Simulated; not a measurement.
C2H2BMg: results and run times by method

C2H2BMg (SMILES [BH]C#[C][MgH]) has 6 atoms, and is taken here as neutral and with spin multiplicity 2. A run at the r²SCAN-D4/def2-SVP level (70 basis functions) needed 5.4 s, on 2 threads of an Arm Neoverse N1. Every run below took under ten seconds.

Neighbour distances include: Mg–C 2.05 Å, C–C 1.26 Å, B–C 1.40 Å, Mg–H 1.63 Å. Single points, computed with an electronic-structure code. Settings: unrestricted. Hardware for each run: 2 threads of an Arm Neoverse N1.

Method     Basis                    Energy (hartree)  Wall time  Notes
r²SCAN-D4  def2-SVP (70 functions)  −301.95120        5.4 s      no search from other starts
HF         STO-3G (26 functions)    −297.29998        0.50 s

No cost ratio is given, since the runs differ in settings. ⟨S²⟩ of the unrestricted determinant reaches 1.15, against 0.75 for a pure spin state.

The r²SCAN-D4/def2-SVP run was launched with:
    dft run input.yaml --threads 2 --pin off --max-ram 4350MiB --events-out events.jsonl --progress --plain --runs-dir runs

Each time is the wall time of a single run on a shared host, where other jobs can slow it. The times of the program are those of a development build of December 2026. Unless noted, its times include a search for a lower state from other starts. Results belong to these settings; their convergence is not shown here.
